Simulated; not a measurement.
# AgZnSiH3S: results and run times by method

AgZnSiH3S has 7 atoms, and is taken here as neutral and with spin multiplicity 1. A run at the r²SCAN-D4/def2-SVP level (113 basis functions) finished in 3.3 s, on 2 threads of an Arm Neoverse V1. Every run below took under ten seconds.

Neighbour distances include: Ag–Zn 2.62 Å, Ag–Si 2.49 Å, Zn–S 2.26 Å, Si–S 2.13 Å. Single points, run with an electronic-structure code. Each run used 2 threads of an Arm Neoverse V1.
- r²SCAN-D4 (def2-SVP, 113 functions; no search from other starts; core potential): 3.3 s; energy −2615.35738 hartree
- HF (STO-3G, 66 functions): 6.9 s; energy −7584.28758 hartree

No ratio is drawn from the two times, since the runs differ in settings.

The r²SCAN-D4/def2-SVP run was launched with `dft run input.yaml --threads 2 --pin off --max-ram 4350MiB --events-out events.jsonl --progress --plain --runs-dir runs`.

Each time is the wall time of a single run on a shared host, where other jobs can slow it. The times of the program are those of a development build of December 2026. Unless noted, its times include a search for a lower state from other starts. Results belong to these settings; their convergence is not shown here.
